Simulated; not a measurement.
How long does r²SCAN take for C4H3BrN2O?

C4H3BrN2O (SMILES O=Cc1n[nH]cc1Br) has 11 atoms, and is taken here as neutral and with spin multiplicity 1. A run at the r²SCAN-D4/def2-SVP level (145 basis functions) finished in 3.9 s, on 2 threads of an Arm Neoverse V2. Every run below took under ten seconds.

Neighbour distances include: C–Br 1.87 Å, C–O 1.20 Å, N–N 1.32 Å, C–N 1.33 to 1.35 Å. Single points, computed with an electronic-structure code. Hardware for each run: 2 threads of an Arm Neoverse V2.

Method     Basis                     Energy (hartree)  HOMO–LUMO gap (eV)  Wall time  Notes
r²SCAN-D4  def2-SVP (145 functions)  −2912.32854       3.64                3.9 s      no search from other starts
HF         STO-3G (56 functions)     −2877.29109       –                   0.40 s

No ratio is drawn from the two times, since the runs differ in settings.

The r²SCAN-D4/def2-SVP run was launched with:
    dft run input.yaml --threads 2 --pin off --max-ram 5220MiB --events-out events.jsonl --progress --plain --runs-dir runs

Times are wall-clock times, each measured once on a host shared with other jobs, which makes it rough. The program was a development build of December 2026, and later builds may differ in speed. Unless noted, its times include a search for a lower state from other starts. The results hold for the settings shown, and need not be converged.
